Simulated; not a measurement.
# The cost of calculations on C2H6Zn

C2H6Zn has 9 atoms, and is taken here with a charge of −1 and with spin multiplicity 2. A run at the PBE0-D4/def2-TZVPD level (179 basis functions) finished in 23 s, on 4 threads of an Arm Neoverse V1, building on an earlier run. Every run below took under a minute.

Neighbour distances: Zn–C 1.93 Å, C–H 1.09 Å. Single points, computed with an electronic-structure code. Settings: def2-TZVPD (179 functions); unrestricted; no search from other starts; started from an earlier run. Each one ran with 4 threads of an Arm Neoverse V1.

| Method | Energy (hartree) | Wall time |
| --- | --- | --- |
| PBE-D4 | −1858.83725 | 11 s |
| r²SCAN-D4 | −1859.14786 | 24 s |
| PBE0-D4 | −1858.86649 | 23 s |

No ratio to PBE-D4 is drawn for r²SCAN-D4 or PBE0-D4, because of a start from an earlier run. The highest filled level lies above zero in at least one run, where the extra charge is then held only by the finite basis.

The PBE0-D4 run was launched with `dft run in.yaml --threads 4 --pin off --events-out ev --progress --plain --max-ram 3916MiB`.

Times are wall-clock times, each measured once on a shared host, where other jobs can slow it. The program was a development build of December 2026, and later builds may differ in speed. The results hold for the settings shown, and need not be converged.
